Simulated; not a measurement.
# What HF and r²SCAN cost for CH5AlF2Si

CH5AlF2Si (SMILES C[SiH](F)[AlH][F]) has 10 atoms, and is taken here as neutral and with spin multiplicity 1. A run at the r²SCAN-D4/def2-SVP level (103 basis functions) needed 2.0 s, on 2 threads of an Arm Neoverse V1.

Neighbour distances include: Al–Si 2.43 Å, Si–F 1.63 Å, Al–F 1.65 Å, Si–C 1.91 Å. Single points, run with an electronic-structure code. Hardware for each run: 2 threads of an Arm Neoverse V1.

| Method | Basis | Energy (hartree) | Wall time | Notes |
| --- | --- | --- | --- | --- |
| r²SCAN-D4 | def2-SVP (103 functions) | −772.32539 | 2.0 s | no search from other starts |
| HF | STO-3G (38 functions) | −761.08431 | 0.16 s |  |

No ratio is drawn from the two times, since the runs differ in settings.

The r²SCAN-D4/def2-SVP run was launched with `dft run input.yaml --threads 2 --pin off --max-ram 4350MiB --events-out events.jsonl --progress --plain --runs-dir runs`.

Times are wall-clock times, each measured once on a shared host, where other jobs can slow it. The times of the program are those of a development build of December 2026. Unless noted, its times include a search for a lower state from other starts. Results belong to these settings; their convergence is not shown here.
